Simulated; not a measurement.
Timings for CoI2: PBE, PBE0 and more

CoI2 has 3 atoms, and is taken here with a charge of −1 and with spin multiplicity 3, which need not be its ground state. A run at the PBE0-D4/def2-TZVPD level (166 basis functions) took 1.9 min, on 4 threads of an Arm Neoverse N1.

Neighbour distances: Co–I 2.41 Å. Single points, run with an electronic-structure code. Settings: def2-TZVPD (166 functions); unrestricted; no search from other starts; core potential. Each one ran with 4 threads of an Arm Neoverse N1.

Method     Energy (hartree)  Wall time  Notes
PBE-D4     −1978.15151       21 s       started from an earlier run
r²SCAN-D4  −1978.63058       70 s       started from an earlier run
PBE0-D4    −1978.20536       1.9 min

No ratio to PBE-D4 is drawn for r²SCAN-D4 or PBE0-D4, because of different settings or a start from an earlier run. The highest filled level lies above zero in at least one run, where the extra charge is then held only by the finite basis.

The PBE0-D4 run was launched with:
    dft run in.yaml --threads 4 --pin off --events-out ev --progress --plain --max-ram 3916MiB

Each time is the wall time of a single run on a host shared with other jobs, which makes it rough. The times of the program are those of a development build of December 2026. The results hold for the settings shown, and need not be converged.
